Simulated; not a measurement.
What PBE and r²SCAN cost for NbGaF4

The system is a crystal of composition NbGaF4. A run at the r²SCAN level (12 atoms, 6×6×8 k mesh) needed 66 s, on 1 thread of an AMD EPYC 9R45 (Zen 5). Every run below took under five minutes.

Starting cell: 12 atoms, space group P2/c, edges of 5.639, 7.074 and 4.867 Å, angles of 90°, 90.3° and 90°, 16.18 Å³ per atom. Relaxation of cell and atoms, run with an electronic-structure code. Settings: plane waves to 420 eV with PAW; a 4×4×4 k mesh; no spin polarisation. PBE took 88 s on 1 thread of an AMD EPYC 9R45 (Zen 5). Result: relaxed volume 17.53 Å³/atom, gap 0.29 eV.

Another cell: 12 atoms, space group P2/c, edges of 5.574, 8.038 and 4.814 Å, angles of 90°, 90.4° and 90°, 17.97 Å³ per atom. Single point with forces and stress, computed with an electronic-structure code. Settings: plane waves to 500 eV with PAW; a 6×6×8 k mesh; no spin polarisation. r²SCAN took 66 s on 1 thread of an AMD EPYC 9R45 (Zen 5). Result: gap 0.51 eV, pressure −2.5 GPa, largest force 0.243 eV/Å.

The r²SCAN run was launched with:
    dft run input.yaml --threads 1 --pin off --max-ram 2560MiB --backend cpu --events-out ev --progress --plain --runs-dir out

Times are wall-clock times, each measured once on a shared host, where other jobs can slow it. The program was a development build of December 2026, and later builds may differ in speed. Gaps are read on the k mesh, which can miss the band edges. The results hold for the settings shown, and need not be converged.
